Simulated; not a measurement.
What HF and r²SCAN cost for C2H7BFO

C2H7BFO (SMILES C[O+](C)BF) has 12 atoms, and is taken here with a charge of +1 and with spin multiplicity 1. A run at the r²SCAN-D4/def2-SVP level (105 basis functions) needed 1.8 s, on 2 threads of an Arm Neoverse V1. Every run below took under ten seconds.

Neighbour distances include: C–O 1.44 to 1.45 Å, B–F 1.29 Å, B–O 1.38 Å, C–H 1.09 Å. Single points, run with an electronic-structure code. Each one ran with 2 threads of an Arm Neoverse V1.

Method     Basis                     Energy (hartree)  Wall time  Notes
r²SCAN-D4  def2-SVP (105 functions)  −279.75463        1.8 s      no search from other starts
HF         STO-3G (32 functions)     −275.06066        0.16 s

No ratio is drawn from the two times, since the runs differ in settings.

The r²SCAN-D4/def2-SVP run was launched with:
    dft run input.yaml --threads 2 --pin off --max-ram 4350MiB --events-out events.jsonl --progress --plain --runs-dir runs

Each time is the wall time of a single run on a shared host, where other jobs can slow it. The times of the program are those of a development build of December 2026. Unless noted, its times include a search for a lower state from other starts. Results belong to these settings; their convergence is not shown here.
